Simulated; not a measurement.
# What r²SCAN and CCSD(T) cost for C4H9GeN

C4H9GeN (SMILES C=CC(N)=[CH][GeH3]) has 15 atoms, and is taken here as neutral and with spin multiplicity 1. A run at the CCSD(T)/def2-SVP level (147 basis functions) took 91 s, on 2 threads of an Intel Xeon at 2.5 GHz (Skylake/Cascade Lake). Every run below took under five minutes.

Neighbour distances include: Ge–C 1.93 Å, C–N 1.39 Å, C–C 1.34 to 1.47 Å, Ge–H 1.54 to 1.55 Å. Single points, run with an electronic-structure code. Each run used 2 threads of an Intel Xeon at 2.5 GHz (Skylake/Cascade Lake).
- PBE0 (def2-SVPD, 210 functions; also forces): 23 s; energy −2288.63202 hartree, HOMO–LUMO gap 5.17 eV, dipole 1.49 D
- MP2 (def2-TZVPP, 329 functions; 14 frozen orbitals): 39 s; energy −2287.68577 hartree, correlation energy −1.12434 hartree
- CCSD(T) (def2-SVP, 147 functions; 14 frozen orbitals): 91 s; energy −2287.09054 hartree, correlation energy −1.02863 hartree

No ratio to PBE0/def2-SVPD is drawn for MP2/def2-TZVPP or CCSD(T)/def2-SVP, since the runs differ in settings.

Another geometry was used too. Neighbour distances include: Ge–C 1.93 Å, C–N 1.38 Å, C–C 1.33 to 1.46 Å, Ge–H 1.49 to 1.50 Å. Single point, computed with an electronic-structure code. Settings: def2-SVP (147 functions); no search from other starts. r²SCAN-D4 took 5.1 s on 2 threads of an Intel Xeon at 2.5 GHz (Skylake/Cascade Lake). Result: energy −2288.99664 hartree, HOMO–LUMO gap 3.52 eV.

The CCSD(T)/def2-SVP run was launched with `dft run input.yaml --threads 2 --pin off --max-ram 5220MiB --events-out events.jsonl --progress --plain --runs-dir runs`.

Times are wall-clock times, each measured once on a host shared with other jobs, which makes it rough. The program was a development build of December 2026, and later builds may differ in speed. Unless noted, its times include a search for a lower state from other starts. The results hold for the settings shown, and need not be converged.
